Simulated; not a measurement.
# The cost of calculations on AlSnNH4

AlSnNH4 (SMILES [NH+]1=[SnH][AlH2-]1) has 7 atoms, and is taken here as neutral and with spin multiplicity 1. A run at the r²SCAN-D4/def2-SVP level (78 basis functions) needed 4.2 s, on 1 thread of an Intel Xeon at 2.5 GHz (Skylake/Cascade Lake). Every run below took under ten seconds.

Neighbour distances include: Al–Sn 3.01 Å, Sn–N 2.01 Å, Al–N 1.84 Å, Sn–H 2.03 Å. Single points, run with an electronic-structure code. Each one ran with 1 thread of an Intel Xeon at 2.5 GHz (Skylake/Cascade Lake).

| Method | Basis | Energy (hartree) | Wall time | Notes |
| --- | --- | --- | --- | --- |
| r²SCAN-D4 | def2-SVP (78 functions) | −513.79830 | 4.2 s | no search from other starts; core potential |
| HF | STO-3G (45 functions) | −6258.35195 | 1.8 s |  |

No ratio is drawn from the two times, since the runs differ in settings.

The r²SCAN-D4/def2-SVP run was launched with `dft run input.yaml --threads 1 --pin off --max-ram 2610MiB --events-out events.jsonl --progress --plain --runs-dir runs`.

Times are wall-clock times, each measured once on a host shared with other jobs, which makes it rough. The times of the program are those of a development build of December 2026. Unless noted, its times include a search for a lower state from other starts. The results hold for the settings shown, and need not be converged.
